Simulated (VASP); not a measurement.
# Rh3Si: results and run times by method

The system is a crystal of composition Rh3Si. A relaxation of cell and atoms at the r²SCAN level (4 atoms, 10×10×10 k mesh) needed 23 min in VASP, with 1 MPI rank on an Intel Xeon 6975P-C (Granite Rapids).

Starting cell: 4 atoms, space group I4/mmm, edges of 4.576 Å, angles of 130°, 130° and 73.4°, 13.72 Å³ per atom. Relaxations of cell and atoms, computed with VASP 6.6.1. Settings: plane waves to 600 eV with PAW (Rh_pv, Si); a 10×10×10 k mesh; no spin polarisation.
- PBEsol: 15 min with 1 MPI rank on an Intel Xeon; relaxed volume 13.13 Å³/atom, no gap
- r²SCAN: 23 min with 1 MPI rank on an Intel Xeon 6975P-C (Granite Rapids); relaxed volume 13.32 Å³/atom, no gap

No ratio is drawn from the two times, since the runs differ in hardware and settings. The cell relaxes to 13.32 Å³ per atom with r²SCAN, against 13.13 with PBEsol.

The r²SCAN run was launched with `mpirun -np 1 vasp_std > vasp.out`.

Each time is the wall time of a single run on a shared host, where other jobs can slow it. Results belong to these settings; their convergence is not shown here.
